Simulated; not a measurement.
The cost of calculations on Si20H26

Si20H26 has 46 atoms, and is taken here with a charge of −1 and with spin multiplicity 2. A run at the PBE-QIDH/def2-SVP level (490 basis functions) finished in 15 s, on one NVIDIA H100 GPU and 2 threads of an AMD EPYC 7R13 (Zen 3), building on an earlier run. Every run below took under a minute.

Neighbour distances: Si–Si 2.35 to 2.39 Å, Si–H 1.51 Å. Single points, run with an electronic-structure code. Settings: def2-SVP (490 functions); unrestricted; no search from other starts; density fitting. Hardware for each run: one NVIDIA H100 GPU and 2 threads of an AMD EPYC 7R13 (Zen 3).

Method        Energy (hartree)  Wall time  Notes
PBE-D4        −5801.07717       8.5 s      started from an earlier run
r²SCAN-D4     −5803.51038       12 s       started from an earlier run
CAM-B3LYP-D4  −5804.02780       14 s       started from an earlier run
PBE0-D4       −5801.66348       13 s
PBE-QIDH      −5799.64631       15 s       100 frozen orbitals; started from an earlier run

No ratio to PBE-D4 is drawn for the higher levels, because of different settings or a start from an earlier run. The highest filled level lies above zero in at least one run, where the extra charge is then held only by the finite basis.

The PBE-QIDH run was launched with:
    dft run in.yaml --threads 2 --pin off --events-out ev --progress --plain --max-ram 32768MiB --backend cuda --devices 0, --max-vram 18GiB

Times are wall-clock times, each measured once on a host shared with other jobs, which makes it rough. Other jobs may have used the GPU too. The times of the program are those of a development build of December 2026. The results hold for the settings shown, and need not be converged.
